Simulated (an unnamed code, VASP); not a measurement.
# Ti2W: results and run times by method

The system is a crystal of composition Ti2W. A run at the r²SCAN level (3 atoms, 6×6×6 k mesh) needed 2.8 min in VASP, with 1 MPI rank on an AMD EPYC 9R14 (Zen 4).

Starting cell: 6 atoms, space group P-3m1, edges of 2.822, 2.822 and 13.295 Å, angles of 90°, 90° and 120°, 15.29 Å³ per atom. Relaxation of cell and atoms, computed with the unnamed code. Settings: plane waves to 420 eV with PAW; a 6×6×2 k mesh; no spin polarisation; PBE. Result: relaxed volume 16.83 Å³/atom, no gap.

Another cell: 3 atoms, space group P-3m1, edges of 4.443, 4.443 and 2.872 Å, angles of 90°, 90° and 120°, 16.37 Å³ per atom. Single point with forces and stress, computed with VASP 6.6.1. Settings: plane waves to 520 eV with PAW (Ti_sv, W_sv); a 6×6×6 k mesh; no spin polarisation. r²SCAN took 2.8 min with 1 MPI rank on an AMD EPYC 9R14 (Zen 4). Result: no gap, pressure −0.1 GPa, largest force 0.127 eV/Å.

The time of r²SCAN includes a first step with PBE, which took 27 s.

Each step of the r²SCAN run was launched with `mpirun -np 1 vasp_std > vasp.out`.

Times are wall-clock times, each measured once on a shared host, where other jobs can slow it. The results hold for the settings shown, and need not be converged.
